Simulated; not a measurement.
# The cost of calculations on SiN2H6S

SiN2H6S has 10 atoms, and is taken here with a charge of +1 and with spin multiplicity 2. A run at the PBE-QIDH/def2-SVP level (94 basis functions) needed 18 s, on 2 threads of an Arm Neoverse V1. Every run below took under five minutes.

Neighbour distances include: Si–S 2.15 Å, Si–N 1.70 to 1.71 Å, S–H 1.34 Å, Si–H 1.49 Å. Single points, computed with an electronic-structure code. Settings: unrestricted. Each one ran with 2 threads of an Arm Neoverse V1.
- SVWN5 (cc-pVDZ, 94 functions; also forces): 13 s; energy −797.10408 hartree
- wPBEh (def2-TZVPP, 230 functions): 75 s; energy −800.29151 hartree
- PBE-QIDH (def2-SVP, 94 functions; 12 frozen orbitals; also forces): 18 s; energy −799.61482 hartree

No ratio to SVWN5/cc-pVDZ is drawn for PBE-QIDH/def2-SVP, since the runs differ in settings.

The PBE-QIDH/def2-SVP run was launched with `dft run in.yaml --threads 2 --pin off --events-out ev --progress --plain --max-ram 4352MiB`.

Times are wall-clock times, each measured once on a host shared with other jobs, which makes it rough. The program was a development build of December 2026, and later builds may differ in speed. Unless noted, its times include a search for a lower state from other starts. The results hold for the settings shown, and need not be converged.
